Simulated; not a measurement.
# MoS2F2 at 4 levels of theory: results, times and hardware

MoS2F2 (SMILES [F][Mo]([F])(=[S])=[S]) has 5 atoms, and is taken here as neutral and with spin multiplicity 3, which need not be its ground state. A run at the CCSD(T)/def2-SVP level (95 basis functions) needed 72 s, on 2 threads of an Arm Neoverse V2.

Neighbour distances: Mo–S 2.17 Å, Mo–F 1.83 Å. Single points, computed with an electronic-structure code. Settings: unrestricted; core potential. Hardware for each run: 2 threads of an Arm Neoverse V2.

| Method | Basis | Energy (hartree) | Correlation energy (hartree) | Wall time | Notes |
| --- | --- | --- | --- | --- | --- |
| MP2 | def2-TZVPP (202 functions) | −1063.02500 | −1.34182 | 1.8 min | 12 frozen orbitals |
| CCSD(T) | def2-SVP (95 functions) | −1062.14797 | −1.02779 | 72 s | 12 frozen orbitals |

No cost ratio is given, since the runs differ in settings. ⟨S²⟩ of the unrestricted determinant reaches 2.37, against 2.00 for a pure spin state. The T1 diagnostic reaches 0.070, so coupled cluster is less dependable here than usual.

Another geometry was used too. Neighbour distances: Mo–S 2.09 Å, Mo–F 1.83 Å. Single point, computed with an electronic-structure code. Settings: def2-TZVPD (212 functions); unrestricted; core potential. PBE0 took 34 s on 2 threads of an Arm Neoverse V2. Result: energy −1064.03231 hartree.

Another geometry was used too. Neighbour distances: Mo–S 2.19 Å, Mo–F 1.81 Å. Single point, run with an electronic-structure code. Settings: def2-SVP (95 functions); unrestricted; no search from other starts; core potential. r²SCAN-D4 took 5.1 s on 2 threads of an Arm Neoverse V2. Result: energy −1063.88231 hartree.

The CCSD(T)/def2-SVP run was launched with `dft run input.yaml --threads 2 --pin off --max-ram 5220MiB --events-out events.jsonl --progress --plain --runs-dir runs`.

Times are wall-clock times, each measured once on a shared host, where other jobs can slow it. The program was a development build of December 2026, and later builds may differ in speed. Unless noted, its times include a search for a lower state from other starts. Results belong to these settings; their convergence is not shown here.
